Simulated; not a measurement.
# C4H5GeNO2 at 3 levels of theory: results, times and hardware

C4H5GeNO2 (SMILES O=Cc1nc[c]([GeH3])o1) has 13 atoms, and is taken here as neutral and with spin multiplicity 1. A run at the CCSD(T)/def2-SVP level (155 basis functions) finished in 68 s, on 2 threads of an Intel Xeon Platinum 8488C (Sapphire Rapids). Every run below took under five minutes.

Neighbour distances include: Ge–C 1.94 Å, C–O 1.21 to 1.36 Å, C–N 1.31 to 1.37 Å, C–C 1.38 to 1.47 Å. Single points, computed with an electronic-structure code. Each run used 2 threads of an Intel Xeon Platinum 8488C (Sapphire Rapids).

| Method | Basis | Energy (hartree) | Correlation energy (hartree) | Wall time | Notes |
| --- | --- | --- | --- | --- | --- |
| MP2 | def2-TZVPP (335 functions) | −2435.55724 | −1.53720 | 20 s | 16 frozen orbitals |
| CCSD(T) | def2-SVP (155 functions) | −2434.68453 | −1.34556 | 68 s | 16 frozen orbitals |

No cost ratio is given, since the runs differ in settings.

Another geometry was used too. Neighbour distances include: Ge–C 1.93 Å, C–O 1.20 to 1.35 Å, C–N 1.31 to 1.35 Å, C–C 1.38 to 1.46 Å. Single point, run with an electronic-structure code. Settings: def2-SVP (155 functions); no search from other starts. r²SCAN-D4 took 2.8 s on 2 threads of an Intel Xeon Platinum 8488C (Sapphire Rapids). Result: energy −2436.87032 hartree, HOMO–LUMO gap 3.41 eV.

The CCSD(T)/def2-SVP run was launched with `dft run input.yaml --threads 2 --pin off --max-ram 5220MiB --events-out events.jsonl --progress --plain --runs-dir runs`.

Times are wall-clock times, each measured once on a host shared with other jobs, which makes it rough. The program was a development build of December 2026, and later builds may differ in speed. Unless noted, its times include a search for a lower state from other starts. Results belong to these settings; their convergence is not shown here.
